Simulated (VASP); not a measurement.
The cost of calculations on Ga2S3O12

The system is a periodic cell of composition Ga2S3O12. A run at the r²SCAN level (34 atoms, 3×3×3 k mesh) needed 3.5 min in VASP, on one NVIDIA H100 GPU and 1 MPI rank on an AMD EPYC 7R13 (Zen 3). Every run below took under ten minutes.

Cell: 34 atoms, space group R-3, edges of 8.676 Å, angles of 55.5°, 12.17 Å³ per atom. Single points with forces, stress and field gradients, computed with VASP 6.6.1.

Method  Basis                     k mesh  Gap (eV)  Pressure (GPa)  Largest force (eV/Å)  Wall time  Hardware                                              Notes
PBE     PAW (Ga_d, O, S), 520 eV  4×4×4   4.86      6.8             0.624                 7.5 min    1 × NVIDIA H100 + 4 MPI ranks, AMD EPYC 7R13 (Zen 3)  spin-polarised; also populations
r²SCAN  PAW (Ga_d, O, S), 580 eV  3×3×3   5.61      0.1             0.030                 3.5 min    1 × NVIDIA H100 + 1 MPI rank, AMD EPYC 7R13 (Zen 3)   no spin polarisation

No cost ratio is given, since the runs differ in hardware and settings. The time of r²SCAN includes a first step with PBE, which took 68 s. A busy host probably lengthened the runs of PBE and r²SCAN.

Each step of the r²SCAN run was launched with:
    mpirun -np 1 vasp_std > vasp.out

Each time is the wall time of a single run on a host shared with other jobs, which makes it rough. Other jobs may have used the GPU too. Gaps are read on the k mesh, which can miss the band edges. Results belong to these settings; their convergence is not shown here.
